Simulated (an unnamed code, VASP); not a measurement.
# Cu12CO: results and run times by method

The system is a slab of composition Cu12CO. A run at the HSE06 level (14 atoms, 4×4×1 k mesh) finished in 5.5 min in the unnamed code, on 8 threads of an Arm Neoverse N1, building on an earlier run.

Cell: 14 atoms, edges of 5.112, 5.112 and 20.174 Å, angles of 90°, 90° and 60°. Single point with forces, computed with the unnamed code. Settings: plane waves to 420 eV with PAW; a 4×4×1 k mesh; no spin polarisation; started from an earlier run. HSE06 took 5.5 min on 8 threads of an Arm Neoverse N1. Result: no gap, largest force 0.874 eV/Å.

The forces show that the atoms are well away from equilibrium.

Another structure of this composition: 14 atoms, edges of 5.112, 5.112 and 16.000 Å, angles of 90°, 90° and 60°. Single point with forces, stress and fields on a grid, computed with VASP 6.6.1. Settings: plane waves to 520 eV with PAW (C, Cu, O); a 3×3×2 k mesh; no spin polarisation; PBE. Result: gap 0.01 eV, largest force 0.263 eV/Å.

The HSE06 run was launched with `dft run input.yaml --threads 8 --pin off --max-ram 20480MiB --backend cpu --events-out ev --progress --plain --runs-dir out`.

Times are wall-clock times, each measured once on a host shared with other jobs, which makes it rough. The unnamed code was a development build of December 2026, and later builds may differ in speed. Gaps lie between the cell's highest filled and lowest empty level on the k mesh. Results belong to these settings; their convergence is not shown here.
